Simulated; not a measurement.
# GaH5SeO3: results and run times by method

GaH5SeO3 has 10 atoms, and is taken here as neutral and with spin multiplicity 1. A run at the CCSD(T)/def2-TZVPP level (259 basis functions) finished in 2.3 min, on 4 threads of an AMD EPYC 9R45 (Zen 5).

Neighbour distances: Ga–Se 2.36 Å, Ga–O 1.79 to 2.12 Å, Se–H 1.47 Å, O–H 0.96 to 0.97 Å. Single points, run with an electronic-structure code. Each one ran with 4 threads of an AMD EPYC 9R45 (Zen 5).

| Method | Basis | Energy (hartree) | Correlation energy (hartree) | HOMO–LUMO gap (eV) | Dipole (D) | Wall time | Notes |
| --- | --- | --- | --- | --- | --- | --- | --- |
| BLYP-D4 | def2-TZVPP (259 functions) | −4555.40204 | – | 4.41 | – | 0.95 s |  |
| revPBE-D4 | def2-TZVPP (259 functions) | −4554.92350 | – | 4.65 | – | 1.0 s |  |
| B97M-V | def2-TZVPP (259 functions) | −4554.44095 | – | 5.15 | – | 3.7 s |  |
| r²SCAN-D4 | def2-TZVPP (259 functions) | −4555.19731 | – | 5.34 | 2.07 | 1.9 s | also forces |
| HSE06-D4 | def2-TZVPP (259 functions) | −4554.54335 | – | 5.91 | – | 1.9 s |  |
| PBE0-D4 | def2-TZVPP (259 functions) | −4554.55126 | – | 6.67 | – | 1.7 s |  |
| ωB97X-V | def2-TZVPP (259 functions) | −4554.84695 | – | 10.91 | – | 3.7 s |  |
| PBE-QIDH | def2-TZVPP (259 functions) | −4553.86977 | – | – | – | 2.9 s | 21 frozen orbitals |
| MP2 | def2-QZVPP (499 functions) | −4552.78885 | −1.86246 | – | – | 12 s | 21 frozen orbitals |
| RPA@PBE | def2-TZVPP (259 functions) | −4552.62868 | −1.88770 | – | – | 2.7 s | 21 frozen orbitals |
| CCSD(T) | def2-TZVPP (259 functions) | −4552.13147 | −1.30351 | – | – | 2.3 min | 21 frozen orbitals |

With matching settings and hardware, PBE-QIDH/def2-TZVPP took about 2.9 times as long as revPBE-D4/def2-TZVPP, RPA@PBE/def2-TZVPP about 2.7 times and CCSD(T)/def2-TZVPP about 140 times. No ratio to revPBE-D4/def2-TZVPP is drawn for r²SCAN-D4/def2-TZVPP or MP2/def2-QZVPP, since the runs differ in settings.

The CCSD(T)/def2-TZVPP run was launched with `dft run in.yaml --threads 4 --pin off --events-out ev --progress --plain --max-ram 11315MiB`.

Times are wall-clock times, each measured once on a host shared with other jobs, which makes it rough. The times of the program are those of a development build of December 2026. Unless noted, its times include a search for a lower state from other starts. Results belong to these settings; their convergence is not shown here.
